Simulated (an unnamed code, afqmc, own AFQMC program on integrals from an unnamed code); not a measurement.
# WN: results and run times by method

WN has 2 atoms, and is taken here as neutral and with spin multiplicity 2. A run at the CCSDT(Q)/def2-SVP level (46 basis functions) took 30 s in the unnamed code, on 1 thread of an Intel Xeon 6975P-C (Granite Rapids).

Neighbour distances: W–N 1.65 Å. Single points, computed with the unnamed code. Settings: core potential.

| Method | Basis | Energy (hartree) | Correlation energy (hartree) | Wall time | Hardware | Notes |
| --- | --- | --- | --- | --- | --- | --- |
| PBE | def2-SVP (46 functions) | −121.66832 | – | 6.5 s | 1 thread, Intel Xeon 6975P-C (Granite Rapids) | unrestricted |
| r²SCAN | def2-SVP (46 functions) | −121.68706 | – | 10 s | 1 thread, Intel Xeon 6975P-C (Granite Rapids) | unrestricted |
| HF | def2-SVP (46 functions) | −120.67542 | – | 2.0 s | 1 thread, Intel Xeon 6975P-C (Granite Rapids) | unrestricted |
| B3LYP | def2-SVP (46 functions) | −121.70318 | – | 2.4 s | 1 thread, Intel Xeon 6975P-C (Granite Rapids) | unrestricted |
| PBE0 | def2-SVP (46 functions) | −121.60048 | – | 2.5 s | 1 thread, Intel Xeon 6975P-C (Granite Rapids) | unrestricted |
| ωB97M-V | def2-SVP (46 functions) | −121.55997 | – | 11 s | 1 thread, Intel Xeon 6975P-C (Granite Rapids) | unrestricted |
| B2PLYP | def2-SVP (46 functions) | −121.43754 | – | 4.1 s | 1 thread, Intel Xeon 6975P-C (Granite Rapids) | 5 frozen orbitals; unrestricted |
| RPA@PBE | def2-SVP (46 functions) | −121.12797 | −0.48541 | 7.5 s | 1 thread, Intel Xeon 6975P-C (Granite Rapids) | 5 frozen orbitals; unrestricted |
| CCSD(T) | def2-SVP (46 functions) | −121.00901 | −0.35746 | 6.5 s | 1 thread, Intel Xeon 6975P-C (Granite Rapids) | 5 frozen orbitals; restricted open-shell |
| CCSD(T) | def2-TZVPP (87 functions) | −121.15828 | −0.42400 | 27 s | 1 × NVIDIA H100 + 2 threads, AMD EPYC 7R13 (Zen 3) | 5 frozen orbitals; restricted open-shell; also forces |
| CCSDT(Q) | def2-SVP (46 functions) | −121.01222 | −0.36067 | 30 s | 1 thread, Intel Xeon 6975P-C (Granite Rapids) | 5 frozen orbitals; restricted open-shell |

No ratio to PBE/def2-SVP is drawn for the higher levels, because of different hardware or settings or searches for a lower state. ⟨S²⟩ of the unrestricted determinant reaches 1.97, against 0.75 for a pure spin state. CCSDT(Q)/def2-SVP lies 3.21 millihartree below CCSD(T)/def2-SVP.

Another geometry was used too. No bond of normal length joins W and N, which come within 4.49 Å. The geometry need not be a minimum. Single point, computed with afqmc (an in-house AFQMC program). Settings: def2-SVP (46 functions); unrestricted; 11 correlated electrons; integrals made beforehand. AFQMC/HF (phaseless, with the HF trial state; statistical error 1.50 millihartree) result: energy −120.80593 hartree.

The CCSDT(Q)/def2-SVP run was launched with `dft run in.yaml --threads 1 --pin off --events-out ev --progress --plain --max-ram 2393MiB`.

Times are wall-clock times, each measured once on a shared host, where other jobs can slow it. Other jobs may have used the GPU too. The unnamed code was a development build of December 2026, and later builds may differ in speed. Unless noted, its times include a search for a lower state from other starts. The results hold for the settings shown, and need not be converged.
